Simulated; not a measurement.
Ga3H5 at 9 levels of theory: results, times and hardware

Ga3H5 has 8 atoms, and is taken here as neutral and with spin multiplicity 1. A run at the CCSD(T)/def2-TZVP level (174 basis functions) finished in 50 s, on 4 threads of an Arm Neoverse V2, building on an earlier run. Every run below took under a minute.

Neighbour distances: Ga–Ga 2.33 to 2.55 Å, Ga–H 1.55 to 1.83 Å. Single points, computed with an electronic-structure code. Settings: def2-TZVP (174 functions); no search from other starts; started from an earlier run. Each one ran with 4 threads of an Arm Neoverse V2.

Method     Energy (hartree)  Correlation energy (hartree)  HOMO–LUMO gap (eV)  Wall time  Notes
LDA        −5768.42251       –                             2.96                1.0 s
BLYP-D4    −5777.74694       –                             3.00                1.9 s
r²SCAN-D4  −5777.51002       –                             3.38                4.1 s
HSE06-D4   −5776.77866       –                             3.77                3.0 s
PBE0-D4    −5776.78126       –                             4.50                2.8 s
ωB97X-V    −5776.99739       –                             8.21                8.0 s
B2PLYP     −5776.42483       –                             –                   3.9 s      27 frozen orbitals
RPA@PBE    −5773.63255       −1.12180                      –                   3.4 s      27 frozen orbitals
CCSD(T)    −5773.35224       −0.74890                      –                   50 s       27 frozen orbitals

No ratio to LDA is drawn for the higher levels, because of a start from an earlier run.

The CCSD(T) run was launched with:
    dft run in.yaml --threads 4 --pin off --events-out ev --progress --plain --max-ram 3916MiB

Times are wall-clock times, each measured once on a host shared with other jobs, which makes it rough. The times of the program are those of a development build of December 2026. The results hold for the settings shown, and need not be converged.
